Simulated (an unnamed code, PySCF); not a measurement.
C4H5ClN2: results and run times by method

C4H5ClN2 (SMILES Cn1ccc(Cl)n1) has 12 atoms, and is taken here as neutral and with spin multiplicity 1. A run at the CCSD(T)/def2-SVP level (127 basis functions) took 25 s in the unnamed code, on 2 threads of an Intel Xeon at 2.7 GHz.

Neighbour distances include: C–Cl 1.73 Å, N–N 1.34 Å, C–N 1.32 to 1.45 Å, C–C 1.38 to 1.42 Å. Single points, computed with the unnamed code. Each one ran with 2 threads of an Intel Xeon at 2.7 GHz.

Method   Basis                       Energy (hartree)  Correlation energy (hartree)  Wall time  Notes
MP2      def2-TZVPP (298 functions)  −724.09384        −1.24201                      14 s       11 frozen orbitals
CCSD(T)  def2-SVP (127 functions)    −723.47660        −1.07843                      25 s       11 frozen orbitals

No cost ratio is given, since the runs differ in settings.

Another geometry was used too. Neighbour distances include: C–Cl 1.70 Å, N–N 1.33 Å, C–N 1.32 to 1.43 Å, C–C 1.38 to 1.40 Å. TDDFT calculation with polarisability, run with PySCF 2.14.0 (with in-house routines). Settings: def2-TZVP (253 functions); density fitting; X3LYP (6 singlets and 2 triplets; Tamm–Dancoff). Result: lowest singlet excitation 6.25 eV, HOMO–LUMO gap 6.80 eV.

Neighbour distances include: C–Cl 1.70 Å, N–N 1.33 Å, C–N 1.32 to 1.43 Å, C–C 1.38 to 1.40 Å. Single point, computed with the unnamed code. Settings: def2-SVP (127 functions); no search from other starts. r²SCAN-D4 took 3.9 s on 2 threads of an Intel Xeon at 2.7 GHz. Result: energy −724.59641 hartree.

The CCSD(T)/def2-SVP run was launched with:
    dft run input.yaml --threads 2 --pin off --max-ram 4350MiB --events-out events.jsonl --progress --plain --runs-dir runs

Times are wall-clock times, each measured once on a shared host, where other jobs can slow it. The times of the unnamed code are those of a development build of December 2026. Unless noted, its times include a search for a lower state from other starts. Results belong to these settings; their convergence is not shown here.
